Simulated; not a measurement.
The cost of calculations on Si2PH9O

Si2PH9O has 13 atoms, and is taken here as neutral and with spin multiplicity 1. A run at the CCSD(T)/def2-TZVPP level (283 basis functions) took 70 s, on 8 threads of an Intel Xeon Platinum 8488C (Sapphire Rapids).

Neighbour distances include: Si–P 2.26 Å, Si–Si 2.34 Å, P–H 1.42 Å, Si–H 1.49 Å. No bond of normal length joins Si2PH7 and H2O, which come within 2.74 Å. The geometry need not be a minimum. Single points, computed with an electronic-structure code. Hardware for each run: 8 threads of an Intel Xeon Platinum 8488C (Sapphire Rapids).

Method     Basis                       Energy (hartree)  Correlation energy (hartree)  HOMO–LUMO gap (eV)  Wall time  Notes
LDA        def2-TZVPP (283 functions)  −996.82589        –                             –                   1.2 s
PBE-D4     def2-TZVPP (283 functions)  −1000.48780       –                             –                   1.6 s
B97M-V     def2-TZVPP (283 functions)  −1000.77732       –                             –                   4.9 s
r²SCAN-D4  def2-TZVPP (283 functions)  −1000.91449       –                             –                   2.3 s
HF         STO-3G (41 functions)       −987.16694        –                             –                   0.15 s
B3LYP-D4   def2-TZVPP (283 functions)  −1001.12321       –                             –                   2.3 s
PBE0-D4    def2-TZVPP (283 functions)  −1000.58167       –                             7.27                2.5 s
ωB97M-V    def2-TZVPP (283 functions)  −1000.91612       –                             –                   5.5 s
PBE-QIDH   def2-TZVPP (283 functions)  −1000.30655       –                             –                   4.4 s      16 frozen orbitals
MP2        def2-QZVPP (537 functions)  −999.53472        −0.73529                      –                   16 s       16 frozen orbitals
RPA@PBE    def2-TZVPP (283 functions)  −999.94281        −1.23575                      –                   3.5 s      16 frozen orbitals
CCSD(T)    def2-TZVPP (283 functions)  −999.54819        −0.78014                      –                   70 s       16 frozen orbitals

At the same numerical settings on the same kind of machine, PBE-QIDH/def2-TZVPP took about 2.7 times as long as PBE-D4/def2-TZVPP, RPA@PBE/def2-TZVPP about 2.1 times and CCSD(T)/def2-TZVPP about 44 times. No ratio to PBE-D4/def2-TZVPP is drawn for MP2/def2-QZVPP, since the runs differ in settings.

The CCSD(T)/def2-TZVPP run was launched with:
    dft run in.yaml --threads 8 --pin off --events-out ev --progress --plain --max-ram 19148MiB

Each time is the wall time of a single run on a host shared with other jobs, which makes it rough. The program was a development build of December 2026, and later builds may differ in speed. Unless noted, its times include a search for a lower state from other starts. The results hold for the settings shown, and need not be converged.
